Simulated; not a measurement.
# The cost of calculations on CH2MgOSn

CH2MgOSn has 6 atoms, and is taken here as neutral and with spin multiplicity 1. A run at the r²SCAN-D4/def2-SVP level (82 basis functions) took 1.4 s, on 2 threads of an Arm Neoverse V2. Every run below took under ten seconds.

Neighbour distances: Mg–Sn 2.58 Å, Mg–O 2.09 Å, C–O 1.17 Å, Sn–H 1.81 to 1.96 Å. Single points, run with an electronic-structure code. Hardware for each run: 2 threads of an Arm Neoverse V2.
- r²SCAN-D4 (def2-SVP, 82 functions; no search from other starts; core potential): 1.4 s; energy −528.66855 hartree
- HF (STO-3G, 48 functions): 0.32 s; energy −6272.67869 hartree

No ratio is drawn from the two times, since the runs differ in settings.

The r²SCAN-D4/def2-SVP run was launched with `dft run input.yaml --threads 2 --pin off --max-ram 4350MiB --events-out events.jsonl --progress --plain --runs-dir runs`.

Times are wall-clock times, each measured once on a host shared with other jobs, which makes it rough. The program was a development build of December 2026, and later builds may differ in speed. Unless noted, its times include a search for a lower state from other starts. The results hold for the settings shown, and need not be converged.
